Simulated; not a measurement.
# CH3BBrFO: results and run times by method

CH3BBrFO has 8 atoms, and is taken here as neutral and with spin multiplicity 1. A run at the CCSD(T)/def2-TZVPP level (214 basis functions) needed 1.7 min, on 4 threads of an Intel Xeon at 2.7 GHz. Every run below took under five minutes.

Neighbour distances include: B–F 1.31 Å, C–O 1.53 Å, B–O 1.32 Å, B–C 1.50 Å. No bond of normal length joins CH2BFO and HBr, which come within 2.82 Å. The geometry need not be a minimum. Single points, run with an electronic-structure code. Each run used 4 threads of an Intel Xeon at 2.7 GHz.

| Method | Basis | Energy (hartree) | Correlation energy (hartree) | HOMO–LUMO gap (eV) | Wall time | Notes |
| --- | --- | --- | --- | --- | --- | --- |
| BLYP-D4 | def2-TZVPP (214 functions) | −2814.12303 | – | – | 2.0 s |  |
| PBE-D4 | def2-TZVPP (214 functions) | −2813.48448 | – | – | 2.1 s |  |
| B97M-V | def2-TZVPP (214 functions) | −2813.62589 | – | – | 5.0 s |  |
| r²SCAN-D4 | def2-TZVPP (214 functions) | −2814.00068 | – | – | 2.5 s |  |
| HF | STO-3G (41 functions) | −2780.09013 | – | – | 0.25 s |  |
| B3LYP-D4 | def2-TZVPP (214 functions) | −2814.17668 | – | – | 2.4 s |  |
| PBE0-D4 | def2-TZVPP (214 functions) | −2813.57899 | – | 8.24 | 2.5 s |  |
| ωB97M-V | def2-TZVPP (214 functions) | −2813.91435 | – | – | 5.5 s |  |
| PBE-QIDH | def2-TZVPP (214 functions) | −2813.23346 | – | – | 5.5 s | 13 frozen orbitals |
| MP2 | def2-QZVPP (407 functions) | −2812.63386 | −1.40781 | – | 17 s | 13 frozen orbitals |
| RPA@PBE | def2-TZVPP (214 functions) | −2812.68845 | −1.58171 | – | 4.4 s | 13 frozen orbitals |
| CCSD(T) | def2-TZVPP (214 functions) | −2812.25325 | −1.08772 | – | 1.7 min | 13 frozen orbitals |

At the same numerical settings on the same kind of machine, PBE-QIDH/def2-TZVPP took about 2.7 times as long as PBE-D4/def2-TZVPP, RPA@PBE/def2-TZVPP about 2.1 times and CCSD(T)/def2-TZVPP about 50 times. No ratio to PBE-D4/def2-TZVPP is drawn for MP2/def2-QZVPP, since the runs differ in settings.

The CCSD(T)/def2-TZVPP run was launched with `dft run in.yaml --threads 4 --pin off --events-out ev --progress --plain --max-ram 9574MiB`.

Each time is the wall time of a single run on a shared host, where other jobs can slow it. The times of the program are those of a development build of December 2026. Unless noted, its times include a search for a lower state from other starts. The results hold for the settings shown, and need not be converged.
